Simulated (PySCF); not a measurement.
# C7H6F3: results and run times by method

C7H6F3 (SMILES [C-]#CCC(=CC)C(F)(F)F) has 16 atoms, and is taken here with a charge of −1 and with spin multiplicity 1. An NMR calculation at the PBE0/pcSseg-1 level (200 basis functions) needed 28 s in PySCF, on 1 thread of an Arm Neoverse V2. Every run below took under a minute.

Neighbour distances: C–F 1.34 to 1.38 Å, C–C 1.22 to 1.50 Å, C–H 1.08 to 1.10 Å. NMR calculations with field gradients and a triplet excitation, computed with PySCF 2.14.0 (with in-house routines). Settings: density fitting. Hardware for each run: 1 thread of an Arm Neoverse V2.

| Method | Basis | Mean C shielding (ppm) | Mean H shielding (ppm) | HOMO–LUMO gap (eV) | Wall time | Notes |
| --- | --- | --- | --- | --- | --- | --- |
| OPBE | 3-21G (102 functions) | 119.1 | 30.08 | 1.94 | 9.6 s | continuum solvent, cyclohexane |
| PBE0 | pcSseg-1 (200 functions) | 80.4 | 28.66 | 3.86 | 28 s |  |

No ratio is drawn from the two times, since the runs differ in settings.

Times are wall-clock times, each measured once on a host shared with other jobs, which makes it rough. Results belong to these settings; their convergence is not shown here.
